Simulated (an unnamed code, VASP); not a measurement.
Rb2MgCl4: results and run times by method

The system is a crystal of composition Rb2MgCl4. A relaxation of cell and atoms at the r²SCAN+rVV10 level (7 atoms, 6×6×6 k mesh) took 6.8 min in the unnamed code, on 4 threads of an Intel Xeon at 2.5 GHz (Skylake/Cascade Lake).

Starting cell: 7 atoms, space group I-4, edges of 8.727 Å, angles of 135.4°, 135.4° and 64.8°, 46.08 Å³ per atom. Relaxation of cell and atoms, computed with the unnamed code. Settings: plane waves to 500 eV with PAW; a 6×6×6 k mesh; no spin polarisation. r²SCAN+rVV10 took 6.8 min on 4 threads of an Intel Xeon at 2.5 GHz (Skylake/Cascade Lake). Result: relaxed volume 45.41 Å³/atom, gap 5.33 eV.

The cell is the same as at the start above. Single point with forces, stress and fields on a grid, run with VASP 6.6.1. Settings: plane waves to 600 eV with PAW (Cl, Mg, Rb_sv); a 6×6×6 k mesh; no spin polarisation; PBEsol. Result: gap 4.79 eV, pressure 0.0 GPa, largest force 0.016 eV/Å.

The r²SCAN+rVV10 run was launched with:
    dft run input.yaml --threads 4 --pin off --max-ram 4608MiB --backend cpu --events-out ev --progress --plain --runs-dir out

Each time is the wall time of a single run on a host shared with other jobs, which makes it rough. The unnamed code was a development build of December 2026, and later builds may differ in speed. Gaps are read on the k mesh, which can miss the band edges. The results hold for the settings shown, and need not be converged.
